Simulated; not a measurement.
What PBE and RPA@PBE cost for C15H24LaN3O3

C15H24LaN3O3 has 46 atoms, and is taken here as neutral and with spin multiplicity 1. A run at the RPA@PBE/def2-SVP level (446 basis functions) took 13 s, on one NVIDIA H100 GPU and 2 threads of an AMD EPYC 7R13 (Zen 3), building on an earlier run. Every run below took under a minute.

Neighbour distances include: La–O 2.39 Å, La–N 2.58 Å, La–C 3.49 Å, C–O 1.29 Å. Single points, run with an electronic-structure code. Settings: no search from other starts; core potential; started from an earlier run. Each one ran with one NVIDIA H100 GPU and 2 threads of an AMD EPYC 7R13 (Zen 3).

Method      Basis                      Energy (hartree)  Correlation energy (hartree)  HOMO–LUMO gap (eV)  Dipole (D)  Wall time  Notes
PBE-D4      def2-TZVP (835 functions)  −1007.05775       –                             3.15                3.57        16 s       density fitting; also forces
r²SCAN-D4   def2-TZVP (835 functions)  −1007.68359       –                             3.48                –           11 s       density fitting
PBE0-D4     def2-TZVP (835 functions)  −1007.08832       –                             5.01                –           9.0 s      density fitting
r²SCAN0-D4  def2-TZVP (835 functions)  −1007.52232       –                             5.24                –           14 s       density fitting
MP2         def2-SVP (446 functions)   −1003.88205       −3.25315                      –                   –           11 s       21 frozen orbitals
RPA@PBE     def2-SVP (446 functions)   −1005.56461       −5.14701                      –                   –           13 s       21 frozen orbitals

No ratio to PBE-D4/def2-TZVP is drawn for the higher levels, since the runs differ in settings.

The RPA@PBE/def2-SVP run was launched with:
    dft run in.yaml --threads 2 --pin off --events-out ev --progress --plain --max-ram 32768MiB --backend cuda --devices 0, --max-vram 18GiB

Times are wall-clock times, each measured once on a shared host, where other jobs can slow it. Other jobs may have used the GPU too. The times of the program are those of a development build of December 2026. Results belong to these settings; their convergence is not shown here.
